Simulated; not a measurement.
# The cost of calculations on ZnH2O2

The system is a crystal of composition ZnH2O2. A run at the r²SCAN level (20 atoms, 5×5×3 k mesh) took 25 s, on 1 thread of an AMD EPYC 9R45 (Zen 5). Every run below took under a minute.

Cell: 20 atoms, space group P2_12_12_1, edges of 4.873, 5.192 and 8.108 Å, angles of 90°, 10.26 Å³ per atom. Single points with forces, stress, populations and field gradients, run with an electronic-structure code. Settings: a 5×5×3 k mesh; no spin polarisation. Hardware for each run: 1 thread of an AMD EPYC 9R45 (Zen 5).
- PBE (plane waves to 420 eV with PAW): 16 s; gap 3.17 eV, pressure 3.9 GPa, largest force 0.316 eV/Å
- r²SCAN (plane waves to 500 eV with PAW): 25 s; gap 3.55 eV, pressure −0.1 GPa, largest force 0.132 eV/Å

No ratio is drawn from the two times, since the runs differ in settings.

The r²SCAN run was launched with `dft run input.yaml --threads 1 --pin off --max-ram 2560MiB --backend cpu --events-out ev --progress --plain --runs-dir out`.

Times are wall-clock times, each measured once on a shared host, where other jobs can slow it. The times of the program are those of a development build of December 2026. Gaps are read on the k mesh, which can miss the band edges. Results belong to these settings; their convergence is not shown here.
